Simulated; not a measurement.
# Timings for PtBi2Te2Se3: PBE and HSE06

The system is an interface cell of composition PtBi2Te2Se3. A run at the HSE06 level (8 atoms, 6×6×1 k mesh) took 4.7 min, on 2 threads of an Arm Neoverse V2.

Cell: 8 atoms, edges of 4.044, 4.044 and 28.000 Å, angles of 90°, 90° and 120°. Single points with fields on a grid, computed with an electronic-structure code. Settings: plane waves to 420 eV with PAW (an earlier set); no spin polarisation. Hardware for each run: 2 threads of an Arm Neoverse V2.

| Method | k mesh | Gap (eV) | Largest force (eV/Å) | Wall time | Notes |
| --- | --- | --- | --- | --- | --- |
| PBE | 12×12×1 | 0.41 | 0.123 | 45 s | also forces |
| HSE06 | 6×6×1 | 0.77 | – | 4.7 min |  |

No ratio is drawn from the two times, since the runs differ in settings.

The HSE06 run was launched with `dft run input.yaml --threads 2 --pin off --max-ram 5120MiB --backend cpu --events-out ev --progress --plain --runs-dir out`.

Times are wall-clock times, each measured once on a host shared with other jobs, which makes it rough. The program was a development build of December 2026, and later builds may differ in speed. Gaps lie between the cell's highest filled and lowest empty level on the k mesh. Results belong to these settings; their convergence is not shown here.
